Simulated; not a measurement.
# FeGe63: results and run times by method

The system is a supercell of composition FeGe63 with a charge of −1 per cell. A run at the HSE06 level (64 atoms, 1×1×1 shifted k mesh) finished in 95 s, on one NVIDIA H100 GPU and 11 threads of an AMD EPYC 7R13 (Zen 3).

Cell: 64 atoms, edges of 11.351 Å, angles of 90°, 22.85 Å³ per atom. Single points with forces, populations and analysis of states, run with an electronic-structure code. Settings: a 1×1×1 shifted k mesh; spin-polarised; symmetry off. Each run used one NVIDIA H100 GPU and 11 threads of an AMD EPYC 7R13 (Zen 3).

| Method | Basis | Gap (eV) | Largest force (eV/Å) | Net moment (μB) | Wall time |
| --- | --- | --- | --- | --- | --- |
| r²SCAN | PAW, 500 eV | 0.79 | 0.534 | 1.00 | 37 s |
| HSE06 | PAW, 420 eV | – | 1.082 | – | 95 s |

No cost ratio is given, since the runs differ in settings. At one k point in this cell, the results of HSE06 may be off. The forces show that the atoms are well away from equilibrium.

The HSE06 run was launched with `dft run in.yaml --threads 11 --pin off --max-ram 112100MiB --runs-dir r --events-out ev --progress --plain --backend cuda --devices 0, --max-vram 75GiB`.

Times are wall-clock times, each measured once on a shared host, where other jobs can slow it. Other jobs may have used the GPU too. The times of the program are those of a development build of December 2026. With spin, its times can include a search for a lower state. Gaps lie between the cell's highest filled and lowest empty level on the k mesh. The results hold for the settings shown, and need not be converged.
